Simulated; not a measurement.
ZnB2NH3 at 2 levels of theory: results, times and hardware

ZnB2NH3 has 7 atoms, and is taken here as neutral and with spin multiplicity 1. A run at the r²SCAN-D4/def2-SVP level (88 basis functions) finished in 2.5 s, on 2 threads of an Intel Xeon at 2.5 GHz (Skylake/Cascade Lake). Every run below took under ten seconds.

Neighbour distances include: Zn–B 2.09 Å, B–N 1.25 Å, B–B 1.62 Å, N–H 0.99 Å. Single points, computed with an electronic-structure code. Hardware for each run: 2 threads of an Intel Xeon at 2.5 GHz (Skylake/Cascade Lake).

Method     Basis                    Energy (hartree)  HOMO–LUMO gap (eV)  Wall time  Notes
r²SCAN-D4  def2-SVP (88 functions)  −1885.21201       3.03                2.5 s      no search from other starts
HF         STO-3G (36 functions)    −1861.46633       –                   2.3 s

No cost ratio is given, since the runs differ in settings.

The r²SCAN-D4/def2-SVP run was launched with:
    dft run input.yaml --threads 2 --pin off --max-ram 4350MiB --events-out events.jsonl --progress --plain --runs-dir runs

Times are wall-clock times, each measured once on a host shared with other jobs, which makes it rough. The times of the program are those of a development build of December 2026. Unless noted, its times include a search for a lower state from other starts. Results belong to these settings; their convergence is not shown here.
